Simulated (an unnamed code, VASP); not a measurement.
# The cost of calculations on VCo2Ga

The system is a crystal of composition VCo2Ga. A relaxation of cell and atoms at the r²SCAN level (4 atoms, 14×14×14 k mesh) finished in 4.4 min in the unnamed code, on 1 thread of an Arm Neoverse V2.

Starting cell: 4 atoms, space group Fm-3m, edges of 4.074 Å, angles of 60°, 11.95 Å³ per atom. Relaxation of cell and atoms, computed with the unnamed code. Further output: populations. Settings: plane waves to 500 eV with PAW; a 14×14×14 k mesh; spin-polarised. r²SCAN took 4.4 min on 1 thread of an Arm Neoverse V2. Result: relaxed volume 11.68 Å³/atom, no gap, net moment 2.00 μB.

The cell is the same as at the start above. Single point with populations, run with VASP 6.6.1. Settings: plane waves to 600 eV with PAW (Co, Ga_d, V_sv); a 6×6×6 k mesh; spin-polarised PBE. Result: no gap, pressure 0.0 GPa, net moment 2.00 μB.

The r²SCAN run was launched with `dft run input.yaml --threads 1 --pin off --max-ram 2560MiB --backend cpu --events-out ev --progress --plain --runs-dir out`.

Times are wall-clock times, each measured once on a host shared with other jobs, which makes it rough. The unnamed code was a development build of December 2026, and later builds may differ in speed. With spin, its times can include a search for a lower state. Some runs may not have reached the lowest state. The results hold for the settings shown, and need not be converged.
